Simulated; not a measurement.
# C2H10Si2 at 4 levels of theory: results, times and hardware

C2H10Si2 has 14 atoms, and is taken here with a charge of +1 and with spin multiplicity 2. A run at the CCSD(T)/def2-TZVP level (196 basis functions) took 8.0 min, on 4 threads of an Intel Xeon at 2.5 GHz, building on an earlier run. Every run below took under ten minutes.

Neighbour distances: Si–Si 2.36 Å, Si–C 1.90 Å, Si–H 1.51 Å, C–H 1.11 Å. Single points, run with an electronic-structure code. Settings: def2-TZVP (196 functions); unrestricted; no search from other starts; started from an earlier run. Hardware for each run: 4 threads of an Intel Xeon at 2.5 GHz.

| Method | Energy (hartree) | Correlation energy (hartree) | Wall time | Notes |
| --- | --- | --- | --- | --- |
| PBE-D4 | −660.50536 | – | 7.0 s |  |
| r²SCAN-D4 | −660.81543 | – | 11 s |  |
| PBE0-D4 | −660.57651 | – | 11 s |  |
| CCSD(T) | −659.80723 | −0.65846 | 8.0 min | 12 frozen orbitals |

No ratio to PBE-D4 is drawn for r²SCAN-D4, PBE0-D4 or CCSD(T), because of different settings or a start from an earlier run.

The CCSD(T) run was launched with `dft run in.yaml --threads 4 --pin off --events-out ev --progress --plain --max-ram 3916MiB`.

Times are wall-clock times, each measured once on a shared host, where other jobs can slow it. The program was a development build of December 2026, and later builds may differ in speed. Results belong to these settings; their convergence is not shown here.
